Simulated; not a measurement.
How long does HSE06 take for Si46PO96?

The system is a supercell of composition Si46PO96 with a charge of −1 per cell. A run at the HSE06 level (143 atoms, 1×1×1 k mesh) needed 2.7 min, on 8 threads of an AMD EPYC 9R45 (Zen 5), building on an earlier run. Every run below took under five minutes.

Cell: 143 atoms, edges of 11.362, 14.372 and 14.189 Å, angles of 90°, 90° and 108.4°, 15.37 Å³ per atom. Single points with forces, run with an electronic-structure code. Settings: a 1×1×1 k mesh; no spin polarisation. Each run used 8 threads of an AMD EPYC 9R45 (Zen 5).

Method  Basis                         Gap (eV)  Largest force (eV/Å)  Wall time  Notes
PBE     PAW (an earlier set), 420 eV  2.29      0.020                 4.8 s      started from an earlier run
r²SCAN  PAW (an earlier set), 500 eV  2.88      0.833                 16 s
HSE06   PAW (an earlier set), 420 eV  4.27      1.181                 2.7 min    started from an earlier run; also populations and analysis of states

No ratio to PBE is drawn for r²SCAN or HSE06, since the runs differ in settings. From PBE to HSE06 the gap goes from 2.29 to 4.27 eV.

The HSE06 run was launched with:
    dft run input.yaml --threads 8 --pin off --max-ram 19783MiB --backend cpu --events-out ev --progress --plain --runs-dir out

Times are wall-clock times, each measured once on a shared host, where other jobs can slow it. The program was a development build of December 2026, and later builds may differ in speed. Gaps lie between the cell's highest filled and lowest empty level on the k mesh. Results belong to these settings; their convergence is not shown here.
